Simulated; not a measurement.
# C4H16B2N2: results and run times by method

C4H16B2N2 has 24 atoms, and is taken here as neutral and with spin multiplicity 1. A run at the RPA@PBE/def2-TZVP level (344 basis functions) took 15 s, on 4 threads of an Arm Neoverse V2, building on an earlier run. Every run below took under a minute.

Neighbour distances: B–N 1.62 Å, B–C 1.61 Å, N–H 1.02 Å, C–H 1.10 to 1.11 Å. Single points, computed with an electronic-structure code. Settings: def2-TZVP (344 functions); no search from other starts; started from an earlier run. Each one ran with 4 threads of an Arm Neoverse V2.

| Method | Energy (hartree) | Correlation energy (hartree) | HOMO–LUMO gap (eV) | Wall time | Notes |
| --- | --- | --- | --- | --- | --- |
| PBE-D4 | −321.08590 | – | 5.97 | 5.5 s | also forces |
| revPBE-D4 | −321.48146 | – | 6.01 | 6.0 s |  |
| r²SCAN-D4 | −321.33245 | – | 6.87 | 9.0 s |  |
| HF | −319.29831 | – | 13.83 | 4.9 s |  |
| PBE0-D4 | −321.14437 | – | 8.08 | 9.0 s |  |
| B2PLYP | −321.20845 | – | – | 14 s | 8 frozen orbitals |
| MP2 | −320.64588 | −1.34757 | – | 9.0 s | 8 frozen orbitals |
| RPA@PBE | −321.46472 | −2.23862 | – | 15 s | 8 frozen orbitals |

No ratio to PBE-D4 is drawn for the higher levels, since the runs differ in settings.

The RPA@PBE run was launched with `dft run in.yaml --threads 4 --pin off --events-out ev --progress --plain --max-ram 4787MiB`.

Times are wall-clock times, each measured once on a shared host, where other jobs can slow it. The program was a development build of December 2026, and later builds may differ in speed. The results hold for the settings shown, and need not be converged.
